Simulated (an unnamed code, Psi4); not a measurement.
# Timings for GeSi2H8: PBE, CCSD(T) and more

GeSi2H8 (SMILES [SiH3][SiH2][GeH3]) has 11 atoms, and is taken here as neutral and with spin multiplicity 1. A run at the CCSD(T)/def2-TZVPP level (244 basis functions) needed 99 s in the unnamed code, on 4 threads of an Arm Neoverse V2.

Neighbour distances: Ge–Si 2.38 Å, Si–Si 2.34 Å, Ge–H 1.54 Å, Si–H 1.49 Å. Single points, run with the unnamed code. Each one ran with 4 threads of an Arm Neoverse V2.

| Method | Basis | Energy (hartree) | Correlation energy (hartree) | HOMO–LUMO gap (eV) | Dipole (D) | Wall time | Notes |
| --- | --- | --- | --- | --- | --- | --- | --- |
| LDA | def2-TZVPP (244 functions) | −2655.24180 | – | 5.84 | – | 1.1 s |  |
| revPBE-D4 | def2-TZVPP (244 functions) | −2660.54456 | – | 5.96 | – | 1.8 s |  |
| B97M-V | def2-TZVPP (244 functions) | −2660.27275 | – | 6.34 | – | 8.0 s |  |
| r²SCAN-D4 | def2-TZVPP (244 functions) | −2660.73938 | – | 6.42 | 0.14 | 4.1 s | also forces |
| HSE06-D4 | def2-TZVPP (244 functions) | −2660.28381 | – | 7.03 | – | 3.2 s |  |
| PBE0-D4 | def2-TZVPP (244 functions) | −2660.29825 | – | 7.78 | – | 2.8 s |  |
| r²SCAN0-D4 | def2-TZVPP (244 functions) | −2660.71524 | – | 8.08 | – | 4.7 s |  |
| B2PLYP | def2-TZVPP (244 functions) | −2660.17980 | – | – | – | 4.7 s | 19 frozen orbitals |
| MP2 | def2-QZVPP (469 functions) | −2658.76837 | −0.80789 | – | – | 19 s | 19 frozen orbitals |
| RPA@PBE | def2-TZVPP (244 functions) | −2658.81378 | −0.97668 | – | – | 4.0 s | 19 frozen orbitals |
| CCSD(T) | def2-TZVPP (244 functions) | −2658.50454 | −0.60419 | – | – | 99 s | 19 frozen orbitals |

On like hardware and at like settings, B2PLYP/def2-TZVPP took about 4.2 times as long as LDA/def2-TZVPP, RPA@PBE/def2-TZVPP about 3.6 times and CCSD(T)/def2-TZVPP about 90 times. No ratio to LDA/def2-TZVPP is drawn for r²SCAN-D4/def2-TZVPP or MP2/def2-QZVPP, since the runs differ in settings.

Neighbour distances: Ge–Si 2.38 Å, Si–Si 2.34 Å, Ge–H 1.54 Å, Si–H 1.49 Å. Single points, run with Psi4 1.11. Settings: density fitting. Each run used 2 threads of an Intel Xeon Platinum 8259CL (Cascade Lake).

| Method | Basis | Energy (hartree) | Correlation energy (hartree) | HOMO–LUMO gap (eV) | Dipole (D) | Notes |
| --- | --- | --- | --- | --- | --- | --- |
| PBE-D4 | def2-TZVPP (244 functions) | −2660.17725 | – | 5.92 | 0.12 |  |
| r²SCAN-D4 | def2-TZVPP (244 functions) | −2660.73926 | – | 6.42 | 0.15 |  |
| ωB97M-V | def2-TZVPP (244 functions) | −2660.61253 | – | 11.48 | 0.17 |  |
| MP2 | def2-QZVPP (469 functions) | −2658.76802 | −0.80760 | – | – | 19 frozen orbitals; density fitting for correlation |

No ratio to PBE-D4/def2-TZVPP is drawn for r²SCAN-D4/def2-TZVPP, ωB97M-V/def2-TZVPP or MP2/def2-QZVPP, since the runs differ in settings.

The CCSD(T)/def2-TZVPP run was launched with `dft run in.yaml --threads 4 --pin off --events-out ev --progress --plain --max-ram 10444MiB`.

Each time is the wall time of a single run on a host shared with other jobs, which makes it rough. The times of the unnamed code are those of a development build of December 2026. Unless noted, its times include a search for a lower state from other starts. The results hold for the settings shown, and need not be converged.
